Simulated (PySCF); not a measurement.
Timings for SiH5F: PBE, CCSD(T) and more

SiH5F has 7 atoms, and is taken here as neutral and with spin multiplicity 1. A run at the CCSD(T)/def2-TZVPP level (143 basis functions) needed 2.7 min in PySCF, on 1 thread of an Intel Xeon at 2.3 GHz.

Neighbour distances: Si–F 1.94 Å, Si–H 1.48 to 1.70 Å. No bond of normal length joins SiH4F and H, which come within 0.97 Å. The geometry comes from a search for a transition state. Single points, run with PySCF 2.14.0. Settings: def2-TZVPP (143 functions); density fitting. Hardware for each run: 1 thread of an Intel Xeon at 2.3 GHz.

Method     Energy (hartree)  Correlation energy (hartree)  HOMO–LUMO gap (eV)  Dipole (D)  Wall time  Notes
PBE-D4     −392.07702        –                             6.10                0.98        11 s
SVWN5      −390.49105        –                             5.92                1.04        6.6 s
r²SCAN-D4  −392.25759        –                             6.80                1.02        16 s
B3LYP-D4   −392.36223        –                             7.96                1.11        9.0 s
PBE0-D4    −392.10445        –                             8.35                1.10        9.1 s
ωB97M-V    −392.25785        –                             12.48               1.08        40 s
B2PLYP     −392.14449        –                             –                   –           9.3 s      6 frozen orbitals
MP2        −391.68424        −0.44003                      –                   –           1.4 s      6 frozen orbitals
CCSD(T)    −391.72430        −0.48009                      –                   –           2.7 min    6 frozen orbitals

With matching settings and hardware, ωB97M-V took about 3.6 times as long as PBE-D4, B2PLYP about 0.84 times and CCSD(T) about 14 times. A ratio under one can come from fewer iterations or a quieter host. No ratio to PBE-D4 is drawn for MP2, because of a very short run. MP2 gives 92 % of the correlation energy of CCSD(T).

The CCSD(T) run was launched with:
    python input.py

Times are wall-clock times, each measured once on a shared host, where other jobs can slow it. Results belong to these settings; their convergence is not shown here.
